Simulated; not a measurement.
# Timings for HgO3: PBE, B3LYP and more

HgO3 has 4 atoms, and is taken here as neutral and with spin multiplicity 1. A geometry optimisation at the B3LYP-D4/def2-TZVPP level (152 basis functions) finished in 17 s, on 4 threads of an Arm Neoverse V2.

Neighbour distances at the start: O–O 1.28 Å. No bond of normal length joins O3 and Hg, which come within 2.88 Å. Geometry optimisations, computed with an electronic-structure code. Settings: core potential.

| Method | Basis | Energy (hartree) | Dipole (D) | Wall time | Hardware |
| --- | --- | --- | --- | --- | --- |
| PBE-D4 | def2-SVP (74 functions) | −378.60793 | 0.59 | 6.7 s | 2 threads, Intel Xeon Platinum 8488C (Sapphire Rapids) |
| r²SCAN-D4 | def2-TZVPP (152 functions) | −379.00991 | 0.90 | 26 s | 4 threads, Arm Neoverse V2 |
| HF | def2-SVP (74 functions) | −376.62696 | 1.14 | 23 s | 2 threads, Intel Xeon Platinum 8488C (Sapphire Rapids) |
| B3LYP-D4 | def2-TZVPP (152 functions) | −379.09833 | 0.58 | 17 s | 4 threads, Arm Neoverse V2 |
| PBE0-D4 | def2-TZVPP (152 functions) | −378.79838 | 0.45 | 22 s | 4 threads, Arm Neoverse V1 |

No ratio to PBE-D4/def2-SVP is drawn for r²SCAN-D4/def2-TZVPP, B3LYP-D4/def2-TZVPP or PBE0-D4/def2-TZVPP, since the runs differ in hardware and settings.

The B3LYP-D4/def2-TZVPP run was launched with `dft run input.yaml --threads 4 --pin off --max-ram 10240MiB --backend cpu --events-out ev --progress --plain --runs-dir out`.

Times are wall-clock times, each measured once on a host shared with other jobs, which makes it rough. The program was a development build of December 2026, and later builds may differ in speed. Unless noted, its times include a search for a lower state from other starts. The results hold for the settings shown, and need not be converged.
